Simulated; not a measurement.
# GaN2H5ClF at 2 levels of theory: results, times and hardware

GaN2H5ClF has 10 atoms, and is taken here as neutral and with spin multiplicity 1. A geometry optimisation at the B3LYP/def2-SVP level (117 basis functions) took 12 s, on 4 threads of an AMD EPYC 9R45 (Zen 5).

Neighbour distances at the start: Ga–F 1.74 Å, Ga–N 1.81 Å, Cl–H 1.34 Å, N–H 1.01 Å. No bond of normal length joins GaN2H4F and HCl, which come within 2.11 Å. Geometry optimisation, run with an electronic-structure code. Settings: def2-SVP (117 functions). B3LYP took 12 s on 4 threads of an AMD EPYC 9R45 (Zen 5). Result: energy −2597.01323 hartree, dipole 2.64 D.

Neighbour distances at the start: Ga–F 1.73 Å, Ga–N 1.80 Å, Cl–H 1.32 Å, N–H 1.00 Å. No bond of normal length joins GaN2H4F and HCl, which come within 2.12 Å. Geometry optimisation, run with an electronic-structure code. Settings: def2-SVP (117 functions). HF took 23 s on 2 threads of an Arm Neoverse V1. Result: energy −2593.53894 hartree, dipole 3.04 D.

The B3LYP run was launched with `dft run input.yaml --threads 4 --pin off --max-ram 5120MiB --backend cpu --events-out ev --progress --plain --runs-dir out`.

Times are wall-clock times, each measured once on a shared host, where other jobs can slow it. The program was a development build of December 2026, and later builds may differ in speed. Unless noted, its times include a search for a lower state from other starts. Results belong to these settings; their convergence is not shown here.
